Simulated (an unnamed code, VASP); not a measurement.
# TiFe2Ge at 2 levels of theory: results, times and hardware

The system is a crystal of composition TiFe2Ge. A relaxation of cell and atoms at the r²SCAN level (4 atoms, 10×10×10 k mesh) finished in 27 s in the unnamed code, on 1 thread of an Intel Xeon 6975P-C (Granite Rapids).

Starting cell: 4 atoms, space group Fm-3m, edges of 4.090 Å, angles of 60°, 12.10 Å³ per atom. Relaxation of cell and atoms, run with the unnamed code. Settings: plane waves to 500 eV with PAW; a 10×10×10 k mesh; no spin polarisation. r²SCAN took 27 s on 1 thread of an Intel Xeon 6975P-C (Granite Rapids). Result: relaxed volume 11.79 Å³/atom, gap 0.51 eV.

The cell is the same as at the start above. Single point with fields on a grid, run with VASP 6.6.1. Settings: plane waves to 600 eV with PAW (Fe, Ge_d, Ti_sv); a 10×10×10 k mesh; no spin polarisation; PBE. Result: gap 0.12 eV, pressure 0.0 GPa.

The r²SCAN run was launched with `dft run input.yaml --threads 1 --pin off --max-ram 2560MiB --backend cpu --events-out ev --progress --plain --runs-dir out`.

Each time is the wall time of a single run on a host shared with other jobs, which makes it rough. The times of the unnamed code are those of a development build of December 2026. Gaps are read on the k mesh, which can miss the band edges. The results hold for the settings shown, and need not be converged.
